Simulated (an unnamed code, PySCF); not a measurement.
C3H13PSi2: results and run times by method

C3H13PSi2 (SMILES CCC[SiH]([SiH3])P) has 19 atoms, and is taken here as neutral and with spin multiplicity 1. An NMR calculation at the PBE0/pcSseg-1 level (188 basis functions) finished in PySCF.

Neighbour distances include: Si–P 2.26 Å, Si–Si 2.34 Å, Si–C 1.92 Å, C–C 1.52 to 1.53 Å. Single points, run with the unnamed code. Hardware for each run: 4 threads of an Arm Neoverse V1.

Method     Basis                     Energy (hartree)  Wall time  Notes
r²SCAN-D4  def2-SVP (161 functions)  −1041.94958       2.7 s      no search from other starts
HF         STO-3G (55 functions)     −1027.95559       0.24 s

No ratio is drawn from the two times, since the runs differ in settings.

Another geometry was used too. Neighbour distances include: Si–P 2.26 Å, Si–Si 2.33 Å, Si–C 1.92 Å, C–C 1.52 to 1.53 Å. NMR calculation, computed with PySCF 2.14.0 (with in-house routines). Settings: pcSseg-1 (188 functions); density fitting; PBE0. Result: mean C shielding 168.8 ppm, mean H shielding 29.77 ppm, HOMO–LUMO gap 7.19 eV.

The r²SCAN-D4/def2-SVP run was launched with:
    dft run input.yaml --threads 4 --pin off --max-ram 7830MiB --events-out events.jsonl --progress --plain --runs-dir runs

Times are wall-clock times, each measured once on a host shared with other jobs, which makes it rough. The times of the unnamed code are those of a development build of December 2026. Unless noted, its times include a search for a lower state from other starts. Results belong to these settings; their convergence is not shown here.
